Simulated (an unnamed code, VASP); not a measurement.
# HfGe at 3 levels of theory: results, times and hardware

The system is a crystal of composition HfGe.

Starting cell: 2 atoms, space group Fm-3m, edges of 3.877 Å, angles of 60°, 20.61 Å³ per atom. Relaxations of cell and atoms, computed with the unnamed code. Settings: plane waves to 420 eV with PAW; a 13×13×13 k mesh; no spin polarisation. Each run used 1 thread of an Arm Neoverse V2.

| Method | Relaxed volume (Å³/atom) | Gap (eV) | Wall time | Notes |
| --- | --- | --- | --- | --- |
| LDA | 18.80 | none | 25 s |  |
| PBE | 20.12 | none | 21 s | also fields on a grid |

No cost ratio is given, since the runs differ in settings.

Another cell: 2 atoms, space group Fm-3m, edges of 3.842 Å, angles of 60°, 20.05 Å³ per atom. Single point, run with VASP 6.6.1. Settings: plane waves to 520 eV with PAW (Ge_d, Hf_pv); a 14×14×14 k mesh; no spin polarisation; r²SCAN with 4 MPI ranks on an Intel Xeon Platinum 8488C (Sapphire Rapids). Result: no gap, pressure −1.7 GPa.

The r²SCAN run was launched with `mpirun -np 4 vasp_std > vasp.out`.

Times are wall-clock times, each measured once on a host shared with other jobs, which makes it rough. The unnamed code was a development build of December 2026, and later builds may differ in speed. Results belong to these settings; their convergence is not shown here.
